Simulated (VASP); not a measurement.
# What PBE and r²SCAN cost for Sr2FeH6

The system is a crystal of composition Sr2FeH6. A run at the r²SCAN level (9 atoms, 8×8×8 k mesh) finished in 7.3 min in VASP, with 1 MPI rank on an Intel Xeon.

Cell: 9 atoms, space group Fm-3m, edges of 5.243 Å, angles of 60°, 11.33 Å³ per atom. Single points with forces and stress, run with VASP 6.6.1.

| Method | Basis | k mesh | Gap (eV) | Pressure (GPa) | Largest force (eV/Å) | Wall time | Hardware | Notes |
| --- | --- | --- | --- | --- | --- | --- | --- | --- |
| LDA | PAW (Fe, H, Sr_sv), 520 eV | 6×6×6 | 1.05 | −3.8 | 0.157 | 24 min | 1 MPI rank, AMD EPYC 7R13 (Zen 3) | spin-polarised; also populations |
| PBE | PAW (Fe, H, Sr_sv), 520 eV | 4×4×4 | 1.26 | 0.8 | 0.042 | 25 s | 1 MPI rank, Intel Xeon 6975P-C (Granite Rapids) | no spin polarisation; also fields on a grid |
| r²SCAN | PAW (Fe, H, Sr_sv), 660 eV | 8×8×8 | 1.83 | 0.0 | 0.028 | 7.3 min | 1 MPI rank, Intel Xeon | no spin polarisation |

No ratio to PBE is drawn for r²SCAN, since the runs differ in hardware and settings. The time of r²SCAN includes a first step with PBE, which took 1.9 min. A busy host probably lengthened the run of LDA.

Each step of the r²SCAN run was launched with `mpirun -np 1 vasp_std > vasp.out`.

Each time is the wall time of a single run on a shared host, where other jobs can slow it. Gaps are read on the k mesh, which can miss the band edges. Some runs may not have reached the lowest state. The results hold for the settings shown, and need not be converged.
